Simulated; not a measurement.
# Li15Nb16CoO48: results and run times by method

The system is a supercell of composition Li15Nb16CoO48. A run at the r²SCAN level (80 atoms, 1×1×1 k mesh) needed 90 s, on 8 threads of an Intel Xeon at 2.5 GHz (Skylake/Cascade Lake). Every run below took under five minutes.

Cell: 80 atoms, edges of 11.101 Å, angles of 55.7°, 10.90 Å³ per atom. Single points with forces, computed with an electronic-structure code. Settings: a 1×1×1 k mesh; spin-polarised; total moment held. Each run used 8 threads of an Intel Xeon at 2.5 GHz (Skylake/Cascade Lake).
- PBE (plane waves to 420 eV with PAW (an earlier set); started from an earlier run): 14 s; gap 0.90 eV, largest force 0.026 eV/Å, net moment 2.00 μB
- r²SCAN (plane waves to 500 eV with PAW (an earlier set)): 90 s; gap 1.07 eV, net moment 2.00 μB

No cost ratio is given, since the runs differ in settings.

The r²SCAN run was launched with `dft run input.yaml --threads 8 --pin off --max-ram 19783MiB --backend cpu --events-out ev --progress --plain --runs-dir out`.

Each time is the wall time of a single run on a shared host, where other jobs can slow it. The times of the program are those of a development build of December 2026. With spin, its times can include a search for a lower state. Gaps lie between the cell's highest filled and lowest empty level on the k mesh. The 1×1×1 mesh is coarse, and a denser one would cost more. Some runs may not have reached the lowest state. The results hold for the settings shown, and need not be converged.
